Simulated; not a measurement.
# What PBE and CCSD(T) cost for Ge2Te

Ge2Te has 3 atoms, and is taken here as neutral and with spin multiplicity 1. A run at the CCSD(T)/def2-TZVPP level (146 basis functions) needed 12 s, on 4 threads of an Intel Xeon Platinum 8488C (Sapphire Rapids), building on an earlier run. Every run below took under a minute.

Neighbour distances: Ge–Te 2.55 Å, Ge–Ge 2.55 Å. Single points, run with an electronic-structure code. Settings: no search from other starts; core potential; started from an earlier run. Each run used 4 threads of an Intel Xeon Platinum 8488C (Sapphire Rapids).

| Method | Basis | Energy (hartree) | Correlation energy (hartree) | HOMO–LUMO gap (eV) | Dipole (D) | Wall time | Notes |
| --- | --- | --- | --- | --- | --- | --- | --- |
| LDA | def2-TZVP (146 functions) | −4415.39852 | – | 0.93 | – | 0.50 s |  |
| PBE-D4 | def2-TZVP (146 functions) | −4421.46111 | – | 0.99 | 0.32 | 0.85 s | also forces |
| B97M-V | def2-TZVP (146 functions) | −4421.27746 | – | 1.32 | – | 2.4 s |  |
| r²SCAN-D4 | def2-TZVP (146 functions) | −4422.16378 | – | 1.21 | – | 1.4 s |  |
| B3LYP-D4 | def2-TZVP (146 functions) | −4422.26755 | – | 2.21 | – | 1.2 s |  |
| HSE06-D4 | def2-TZVP (146 functions) | −4421.57313 | – | 1.82 | – | 1.4 s |  |
| PBE0-D4 | def2-TZVP (146 functions) | −4421.57269 | – | 2.57 | – | 1.2 s |  |
| MP2 | def2-TZVP (146 functions) | −4418.68828 | −0.91388 | – | – | 1.6 s | 22 frozen orbitals |
| RPA@PBE | def2-TZVP (146 functions) | −4418.96417 | −1.24927 | – | – | 1.9 s | 22 frozen orbitals |
| CCSD(T) | def2-TZVPP (146 functions) | −4418.69308 | −0.91868 | – | – | 12 s | 22 frozen orbitals |

No ratio to PBE-D4/def2-TZVP is drawn for the higher levels, since the runs differ in settings.

The CCSD(T)/def2-TZVPP run was launched with `dft run in.yaml --threads 4 --pin off --events-out ev --progress --plain --max-ram 3916MiB`.

Times are wall-clock times, each measured once on a shared host, where other jobs can slow it. The program was a development build of December 2026, and later builds may differ in speed. Results belong to these settings; their convergence is not shown here.
